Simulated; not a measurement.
# Timings for Ta4Si2: PBE, PBE0 and more

Ta4Si2 has 6 atoms, and is taken here with a charge of +1 and with spin multiplicity 2. A run at the PBE0-D4/def2-TZVP level (234 basis functions) finished in 38 s, on 4 threads of an Intel Xeon Platinum 8488C (Sapphire Rapids).

Neighbour distances: Ta–Ta 2.55 to 4.03 Å, Ta–Si 2.45 to 2.61 Å. Single points, run with an electronic-structure code. Settings: def2-TZVP (234 functions); unrestricted; no search from other starts; core potential. Hardware for each run: 4 threads of an Intel Xeon Platinum 8488C (Sapphire Rapids).

| Method | Energy (hartree) | Wall time | Notes |
| --- | --- | --- | --- |
| PBE-D4 | −806.65542 | 20 s | started from an earlier run |
| r²SCAN-D4 | −806.82380 | 46 s | started from an earlier run |
| PBE0-D4 | −806.46739 | 38 s |  |

No ratio to PBE-D4 is drawn for r²SCAN-D4 or PBE0-D4, because of different settings or a start from an earlier run. ⟨S²⟩ of the unrestricted determinant reaches 1.32, against 0.75 for a pure spin state.

The PBE0-D4 run was launched with `dft run in.yaml --threads 4 --pin off --events-out ev --progress --plain --max-ram 4787MiB`.

Each time is the wall time of a single run on a shared host, where other jobs can slow it. The times of the program are those of a development build of December 2026. The results hold for the settings shown, and need not be converged.
